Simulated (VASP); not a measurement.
# GaAl3O6 at 2 levels of theory: results, times and hardware

The system is a periodic cell of composition GaAl3O6. A run at the HSE06 level (120 atoms, 1×1×1 k mesh) finished in 25 min in VASP, on one NVIDIA H100 GPU and 1 MPI rank on an AMD EPYC 7R13 (Zen 3).

Cell: 120 atoms, space group P1, edges of 11.933, 8.851 and 11.359 Å, angles of 90°, 104° and 90°, 9.70 Å³ per atom. Single points with forces and stress, computed with VASP 6.6.1. Settings: plane waves to 520 eV with PAW (Al, Ga_d, O); no spin polarisation. Hardware for each run: one NVIDIA H100 GPU and 1 MPI rank on an AMD EPYC 7R13 (Zen 3).
- PBEsol (1×1×1 shifted mesh; symmetry off; also fields on a grid): 5.6 min; gap 4.45 eV, pressure 0.2 GPa, largest force 0.038 eV/Å
- HSE06 (1×1×1 mesh; PRECFOCK = Fast): 25 min; gap 5.65 eV, pressure −1.7 GPa, largest force 0.214 eV/Å

No ratio is drawn from the two times, since the runs differ in settings. The time of HSE06 includes a first step with PBE, which took 3.5 min.

Each step of the HSE06 run was launched with `mpirun -np 1 vasp_gam > vasp.out`.

Times are wall-clock times, each measured once on a shared host, where other jobs can slow it. Other jobs may have used the GPU too. Gaps are read on the k mesh, which can miss the band edges. The 1×1×1 mesh is coarse, and a denser one would cost more. The results hold for the settings shown, and need not be converged.
